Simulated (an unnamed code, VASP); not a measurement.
# The cost of calculations on In14GeO24

The system is a supercell of composition In14GeO24 with a charge of −2 per cell. A run at the HSE06 level (39 atoms, 1×1×1 shifted k mesh) needed 36 s in the unnamed code, on 8 threads of an Intel Xeon 6975P-C (Granite Rapids), building on an earlier run.

Cell: 39 atoms, edges of 8.910 Å, angles of 109.5°, 13.96 Å³ per atom. Single points with forces, run with the unnamed code. Settings: a 1×1×1 shifted k mesh; no spin polarisation. Each one ran with 8 threads of an Intel Xeon 6975P-C (Granite Rapids).

| Method | Basis | Gap (eV) | Largest force (eV/Å) | Wall time | Notes |
| --- | --- | --- | --- | --- | --- |
| PBE | PAW (an earlier set), 550 eV | 3.27 | 0.006 | 7.0 s |  |
| r²SCAN | PAW (an earlier set), 500 eV | 3.78 | 0.324 | 9.0 s |  |
| HSE06 | PAW (an earlier set), 420 eV | 4.83 | 0.491 | 36 s | started from an earlier run; also populations and analysis of states |

No ratio to PBE is drawn for r²SCAN or HSE06, since the runs differ in settings.

Cell: 39 atoms, edges of 8.910 Å, angles of 109.5°, 13.96 Å³ per atom. Its atoms' positions may differ from those above. Single points with forces and stress, computed with VASP 6.6.1. Settings: plane waves to 520 eV with PAW (Ge_d, In_d, O); a 1×1×1 k mesh; no spin polarisation.

| Method | Largest force (eV/Å) | Notes |
| --- | --- | --- |
| PBE | 0.034 |  |
| PBE0 | 0.523 | PRECFOCK = Fast; also fields on a grid |

The HSE06 run was launched with `dft run input.yaml --threads 8 --pin off --max-ram 19783MiB --backend cpu --events-out ev --progress --plain --runs-dir out`.

Each time is the wall time of a single run on a host shared with other jobs, which makes it rough. The times of the unnamed code are those of a development build of December 2026. Gaps lie between the cell's highest filled and lowest empty level on the k mesh. The 1×1×1 mesh is coarse, and a denser one would cost more. Results belong to these settings; their convergence is not shown here.
